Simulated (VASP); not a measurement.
# How long does r²SCAN take for NaInTe?

The system is a crystal of composition NaInTe. A relaxation of cell and atoms at the r²SCAN level (3 atoms, 7×7×6 k mesh) finished in 16 min in VASP, with 1 MPI rank on an Intel Xeon Platinum 8559C (Emerald Rapids).

Starting cell: 3 atoms, space group P-6m2, edges of 4.753, 4.753 and 4.962 Å, angles of 90°, 90° and 120°, 32.37 Å³ per atom. Relaxations of cell and atoms, run with VASP 6.6.1. Settings: no spin polarisation.
- PBE (plane waves to 500 eV with PAW (In_d, Na_pv, Te); 12×12×10 mesh): 9.1 min with 1 MPI rank on an Intel Xeon; relaxed volume 30.92 Å³/atom, no gap
- r²SCAN (plane waves to 600 eV with PAW (In_d, Na_pv, Te); 7×7×6 mesh): 16 min with 1 MPI rank on an Intel Xeon Platinum 8559C (Emerald Rapids); relaxed volume 30.32 Å³/atom, gap 0.06 eV

No cost ratio is given, since the runs differ in hardware and settings.

The r²SCAN run was launched with `mpirun -np 1 vasp_std > vasp.out`.

Each time is the wall time of a single run on a host shared with other jobs, which makes it rough. Gaps are read on the k mesh, which can miss the band edges. Results belong to these settings; their convergence is not shown here.
